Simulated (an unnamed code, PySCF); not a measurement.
# The cost of calculations on C4H6FNSi

C4H6FNSi (SMILES C#CC=C[SiH](N)F) has 13 atoms, and is taken here as neutral and with spin multiplicity 1. A run at the CCSD(T)/def2-SVP level (132 basis functions) needed 29 s in the unnamed code, on 4 threads of an Arm Neoverse N1.

Neighbour distances include: Si–F 1.66 Å, Si–N 1.72 Å, Si–C 1.86 Å, C–C 1.23 to 1.42 Å. Single points, computed with the unnamed code. Hardware for each run: 4 threads of an Arm Neoverse N1.

| Method | Basis | Energy (hartree) | Correlation energy (hartree) | Wall time | Notes |
| --- | --- | --- | --- | --- | --- |
| MP2 | def2-TZVPP (312 functions) | −599.14876 | −1.20069 | 11 s | 11 frozen orbitals |
| CCSD(T) | def2-SVP (132 functions) | −598.51681 | −1.04477 | 29 s | 11 frozen orbitals |

No ratio is drawn from the two times, since the runs differ in settings.

Another geometry was used too. Neighbour distances include: Si–F 1.63 Å, Si–N 1.71 Å, Si–C 1.87 Å, C–C 1.20 to 1.41 Å. NMR calculation with field gradients, computed with PySCF 2.14.0 (with in-house routines). Settings: pcSseg-1 (156 functions); density fitting; PBE0. Result: mean C shielding 70.0 ppm, mean H shielding 27.75 ppm, HOMO–LUMO gap 5.89 eV.

Neighbour distances include: Si–F 1.63 Å, Si–N 1.71 Å, Si–C 1.87 Å, C–C 1.20 to 1.41 Å. Single point, computed with the unnamed code. Settings: def2-SVP (132 functions); no search from other starts. r²SCAN-D4 took 2.6 s on 4 threads of an Arm Neoverse N1. Result: energy −599.60786 hartree.

The CCSD(T)/def2-SVP run was launched with `dft run input.yaml --threads 4 --pin off --max-ram 7830MiB --events-out events.jsonl --progress --plain --runs-dir runs`.

Times are wall-clock times, each measured once on a shared host, where other jobs can slow it. The times of the unnamed code are those of a development build of December 2026. Unless noted, its times include a search for a lower state from other starts. The results hold for the settings shown, and need not be converged.
